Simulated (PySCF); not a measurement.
Timings for C7H8OSe: KT2 and B3LYP

C7H8OSe (SMILES COc1cccc([SeH])c1) has 17 atoms, and is taken here as neutral and with spin multiplicity 1. A run at the B3LYP/def2-SVP level (184 basis functions) finished in 12 s in PySCF, on 1 thread of an Intel Xeon Platinum 8581C (Emerald Rapids). Every run below took under a minute.

Neighbour distances include: C–Se 1.92 Å, C–O 1.36 to 1.41 Å, C–C 1.38 to 1.40 Å, Se–H 1.44 Å. Single point, run with PySCF 2.14.0 (with in-house routines). Settings: def2-SVP (184 functions); density fitting; continuum solvent, methanol. B3LYP took 12 s on 1 thread of an Intel Xeon Platinum 8581C (Emerald Rapids). Result: energy −2747.81613 hartree, HOMO–LUMO gap 5.52 eV, dipole 0.57 D.

The geometry is the same as above. NMR calculation with field gradients and fields on a grid, computed with PySCF 2.14.0 (with in-house routines). Settings: pcSseg-1 (217 functions); density fitting; continuum solvent, methanol. KT2 took 33 s on 1 thread of an Intel Xeon Platinum 8581C (Emerald Rapids). Result: mean C shielding 70.9 ppm, mean H shielding 26.13 ppm, HOMO–LUMO gap 4.03 eV.

Times are wall-clock times, each measured once on a shared host, where other jobs can slow it. Results belong to these settings; their convergence is not shown here.
